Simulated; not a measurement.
# The cost of calculations on C2H4B

C2H4B has 7 atoms, and is taken here as neutral and with spin multiplicity 2. A run at the CCSD(T)/def2-TZVPP level (149 basis functions) took 33 s, on 2 threads of an Arm Neoverse V2. Every run below took under a minute.

Neighbour distances: C–C 1.46 Å, B–C 1.44 to 1.59 Å, C–H 1.08 to 1.10 Å, B–H 1.18 Å. Single points, computed with an electronic-structure code. Settings: def2-TZVPP (149 functions); unrestricted. Each one ran with 2 threads of an Arm Neoverse V2.
- PBE-D4: 1.4 s; energy −103.23311 hartree
- r²SCAN-D4: 3.0 s; energy −103.31711 hartree
- B3LYP-D4: 2.0 s; energy −103.39679 hartree
- PBE0-D4: 1.9 s; energy −103.24978 hartree
- ωB97M-V: 6.5 s; energy −103.32405 hartree
- CCSD(T) (3 frozen orbitals): 33 s; energy −103.12696 hartree, correlation energy −0.45649 hartree

No ratio to PBE-D4 is drawn for the higher levels, because of different settings or searches for a lower state.

The CCSD(T) run was launched with `dft run in.yaml --threads 2 --pin off --events-out ev --progress --plain --max-ram 4352MiB`.

Times are wall-clock times, each measured once on a host shared with other jobs, which makes it rough. The times of the program are those of a development build of December 2026. Unless noted, its times include a search for a lower state from other starts. The results hold for the settings shown, and need not be converged.
